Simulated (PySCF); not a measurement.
# How long does B3LYP take for Si2N2H6S?

Si2N2H6S has 11 atoms, and is taken here as neutral and with spin multiplicity 1. An NMR calculation at the B3LYP/pcSseg-2 level (285 basis functions) needed 71 s in PySCF, on 1 thread of an Arm Neoverse N1. Every run below took under five minutes.

Neighbour distances include: Si–S 2.14 Å, Si–Si 2.55 Å, Si–N 1.74 to 1.75 Å, S–H 1.35 Å. NMR calculations, computed with PySCF 2.14.0 (with in-house routines). Settings: pcSseg-2 (285 functions); density fitting. Each one ran with 1 thread of an Arm Neoverse N1.
- BLYP: 74 s; mean H shielding 27.99 ppm, HOMO–LUMO gap 4.73 eV
- PBE: 79 s; mean H shielding 27.68 ppm, HOMO–LUMO gap 4.75 eV
- B3LYP: 71 s; mean H shielding 28.11 ppm, HOMO–LUMO gap 6.42 eV
- PBE0: 69 s; mean H shielding 27.90 ppm, HOMO–LUMO gap 6.88 eV
- mPW1PW91: 68 s; mean H shielding 27.98 ppm, HOMO–LUMO gap 6.90 eV

At the same numerical settings on the same kind of machine, PBE0 took about 0.87 times as long as PBE. A ratio under one can come from fewer iterations or a quieter host.

Times are wall-clock times, each measured once on a shared host, where other jobs can slow it. Results belong to these settings; their convergence is not shown here.
